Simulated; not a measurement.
# Ge2Cl2: results and run times by method

Ge2Cl2 has 4 atoms, and is taken here with a charge of −1 and with spin multiplicity 2. A run at the PBE0-D4/def2-TZVPD level (200 basis functions) needed 15 s, on 4 threads of an Arm Neoverse V2. Every run below took under a minute.

Neighbour distances: Ge–Ge 2.53 Å, Ge–Cl 2.47 Å. Single points, computed with an electronic-structure code. Settings: def2-TZVPD (200 functions); unrestricted; no search from other starts. Each run used 4 threads of an Arm Neoverse V2.
- PBE-D4 (started from an earlier run): 4.0 s; energy −5073.55600 hartree
- r²SCAN-D4 (started from an earlier run): 24 s; energy −5074.45879 hartree
- PBE0-D4: 15 s; energy −5073.71715 hartree

No ratio to PBE-D4 is drawn for r²SCAN-D4 or PBE0-D4, because of different settings or a start from an earlier run. The highest filled level lies above zero in at least one run, where the extra charge is then held only by the finite basis.

The PBE0-D4 run was launched with `dft run in.yaml --threads 4 --pin off --events-out ev --progress --plain --max-ram 4787MiB`.

Times are wall-clock times, each measured once on a host shared with other jobs, which makes it rough. The times of the program are those of a development build of December 2026. The results hold for the settings shown, and need not be converged.
